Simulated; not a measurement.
# RbLa2Ti2TaO10 at 2 levels of theory: results, times and hardware

The system is a crystal of composition RbLa2Ti2TaO10. A run at the r²SCAN level (16 atoms, 6×6×2 k mesh) took 97 s, on 1 thread of an Intel Xeon Platinum 8488C (Sapphire Rapids). Every run below took under five minutes.

Cell: 16 atoms, space group Cm, edges of 3.878, 3.878 and 15.492 Å, angles of 90.4°, 90.4° and 90.1°, 14.56 Å³ per atom. Single points with forces, stress, populations and field gradients, run with an electronic-structure code. Settings: a 6×6×2 k mesh; no spin polarisation. Each run used 1 thread of an Intel Xeon Platinum 8488C (Sapphire Rapids).
- PBE (plane waves to 420 eV with PAW): 48 s; gap 2.48 eV, pressure −0.5 GPa, largest force 0.475 eV/Å
- r²SCAN (plane waves to 500 eV with PAW; also fields on a grid): 97 s; gap 2.87 eV, pressure −3.8 GPa, largest force 1.086 eV/Å

No ratio is drawn from the two times, since the runs differ in settings.

The r²SCAN run was launched with `dft run input.yaml --threads 1 --pin off --max-ram 2560MiB --backend cpu --events-out ev --progress --plain --runs-dir out`.

Each time is the wall time of a single run on a host shared with other jobs, which makes it rough. The times of the program are those of a development build of December 2026. Gaps are read on the k mesh, which can miss the band edges. Results belong to these settings; their convergence is not shown here.
